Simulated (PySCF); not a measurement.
# The cost of calculations on C6H11NO

C6H11NO (SMILES COC1N=CCC1C) has 19 atoms, and is taken here as neutral and with spin multiplicity 1. A TDDFT calculation at the PBE0/def2-SVPD level (251 basis functions) needed 70 s in PySCF, on 1 thread of an Arm Neoverse V1. Every run below took under five minutes.

Neighbour distances: C–O 1.40 to 1.41 Å, C–N 1.26 to 1.45 Å, C–C 1.50 to 1.55 Å, C–H 1.08 to 1.11 Å. TDDFT calculations with polarisability, computed with PySCF 2.14.0 (with in-house routines). Settings: density fitting. Each run used 1 thread of an Arm Neoverse V1.
- B3LYP (MINI, 51 functions; 1 singlet and 2 triplets): 5.5 s; lowest singlet excitation 4.75 eV, HOMO–LUMO gap 6.17 eV
- PBE0 (def2-SVPD, 251 functions; 6 singlets and 2 triplets; also fields on a grid): 70 s; lowest singlet excitation 5.19 eV, HOMO–LUMO gap 7.05 eV

No cost ratio is given, since the runs differ in settings.

Times are wall-clock times, each measured once on a host shared with other jobs, which makes it rough. Results belong to these settings; their convergence is not shown here.
